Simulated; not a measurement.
The cost of calculations on C3H8OS

C3H8OS (SMILES COCCS) has 13 atoms, and is taken here as neutral and with spin multiplicity 1. A run at the CCSD(T)/def2-TZVPP level (278 basis functions) took 67 s, on 4 threads of an Intel Xeon 6975P-C (Granite Rapids).

Neighbour distances include: C–S 1.81 Å, C–O 1.40 Å, C–C 1.51 Å, S–H 1.34 Å. Single points, run with an electronic-structure code. Each one ran with 4 threads of an Intel Xeon 6975P-C (Granite Rapids).

Method        Basis                       Energy (hartree)  Correlation energy (hartree)  HOMO–LUMO gap (eV)  Dipole (D)  Wall time  Notes
BLYP-D4       def2-TZVPP (278 functions)  −592.55389        –                             5.27                –           1.6 s
revPBE-D4     def2-TZVPP (278 functions)  −592.51581        –                             5.38                –           1.6 s
B97M-V        def2-TZVPP (278 functions)  −592.49846        –                             5.93                –           5.0 s
r²SCAN-D4     def2-TZVPP (278 functions)  −592.48264        –                             5.96                2.30        3.0 s      also forces
CAM-B3LYP-D4  def2-TZVPP (278 functions)  −592.54677        –                             9.86                –           2.8 s
HSE06-D4      def2-TZVPP (278 functions)  −592.24396        –                             6.77                –           2.6 s
PBE0-D4       def2-TZVPP (278 functions)  −592.26283        –                             7.55                –           2.3 s
PBE-QIDH      def2-TZVPP (278 functions)  −592.14401        –                             –                   –           4.6 s      9 frozen orbitals
MP2           def2-QZVPP (538 functions)  −591.75465        −1.00766                      –                   –           21 s       9 frozen orbitals
RPA@PBE       def2-TZVPP (278 functions)  −592.22514        −1.55496                      –                   –           4.2 s      9 frozen orbitals
CCSD(T)       def2-TZVPP (278 functions)  −591.75849        −1.03213                      –                   –           67 s       9 frozen orbitals

With matching settings and hardware, PBE-QIDH/def2-TZVPP took about 3.0 times as long as BLYP-D4/def2-TZVPP, RPA@PBE/def2-TZVPP about 2.7 times and CCSD(T)/def2-TZVPP about 43 times. No ratio to BLYP-D4/def2-TZVPP is drawn for r²SCAN-D4/def2-TZVPP or MP2/def2-QZVPP, since the runs differ in settings.

The CCSD(T)/def2-TZVPP run was launched with:
    dft run in.yaml --threads 4 --pin off --events-out ev --progress --plain --max-ram 10444MiB

Times are wall-clock times, each measured once on a shared host, where other jobs can slow it. The times of the program are those of a development build of December 2026. Unless noted, its times include a search for a lower state from other starts. Results belong to these settings; their convergence is not shown here.
